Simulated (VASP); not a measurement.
# Hf5C3 at 2 levels of theory: results, times and hardware

The system is a crystal of composition Hf5C3. A run at the r²SCAN level (8 atoms, 6×6×10 k mesh) needed 18 min in VASP, with 1 MPI rank on an Intel Xeon.

Cell: 8 atoms, space group Cmmm, edges of 6.269, 6.269 and 3.320 Å, angles of 90°, 90° and 109.5°, 15.38 Å³ per atom. Single points with forces and stress, run with VASP 6.6.1. Settings: plane waves to 520 eV with PAW (C, Hf_pv); a 6×6×10 k mesh; no spin polarisation.
- PBE: 2.9 min with 1 MPI rank on an Intel Xeon 6975P-C (Granite Rapids); no gap, pressure −0.7 GPa, largest force 0.029 eV/Å
- r²SCAN: 18 min with 1 MPI rank on an Intel Xeon; no gap, pressure −3.2 GPa, largest force 0.042 eV/Å

No cost ratio is given, since the runs differ in hardware. The time of r²SCAN includes a first step with PBE, which took 4.0 min.

Each step of the r²SCAN run was launched with `mpirun -np 1 vasp_std > vasp.out`.

Times are wall-clock times, each measured once on a shared host, where other jobs can slow it. The results hold for the settings shown, and need not be converged.
